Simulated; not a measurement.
# What PBE and HSE06 cost for CuSi15C15

The system is a supercell of composition CuSi15C15. A run at the HSE06 level (31 atoms, 1×1×1 shifted k mesh) finished in 33 s, on 8 threads of an Arm Neoverse V2, building on an earlier run. Every run below took under a minute.

Cell: 31 atoms, edges of 6.188, 6.188 and 10.129 Å, angles of 90°, 90° and 120°, 10.83 Å³ per atom. Single points with forces, run with an electronic-structure code. Settings: a 1×1×1 shifted k mesh; spin-polarised; total moment held. Each run used 8 threads of an Arm Neoverse V2.

| Method | Basis | Gap (eV) | Largest force (eV/Å) | Net moment (μB) | Wall time | Notes |
| --- | --- | --- | --- | --- | --- | --- |
| LDA | PAW (an earlier set), 420 eV | 0.43 | 0.231 | 1.00 | 3.4 s |  |
| PBE | PAW (an earlier set), 550 eV | 0.57 | 0.018 | 1.00 | 5.5 s |  |
| r²SCAN | PAW (an earlier set), 500 eV | 0.92 | 0.196 | 1.00 | 8.2 s |  |
| HSE06 | PAW (an earlier set), 420 eV | – | 0.348 | – | 33 s | started from an earlier run; also populations, field gradients and analysis of states |

No ratio to PBE is drawn for r²SCAN or HSE06, since the runs differ in settings. At one k point in this cell, the results of HSE06 may be off.

The HSE06 run was launched with `dft run input.yaml --threads 8 --pin off --max-ram 18841MiB --backend cpu --events-out ev --progress --plain --runs-dir out`.

Each time is the wall time of a single run on a host shared with other jobs, which makes it rough. The program was a development build of December 2026, and later builds may differ in speed. With spin, its times can include a search for a lower state. Gaps lie between the cell's highest filled and lowest empty level on the k mesh. The 1×1×1 mesh is coarse, and a denser one would cost more. The results hold for the settings shown, and need not be converged.
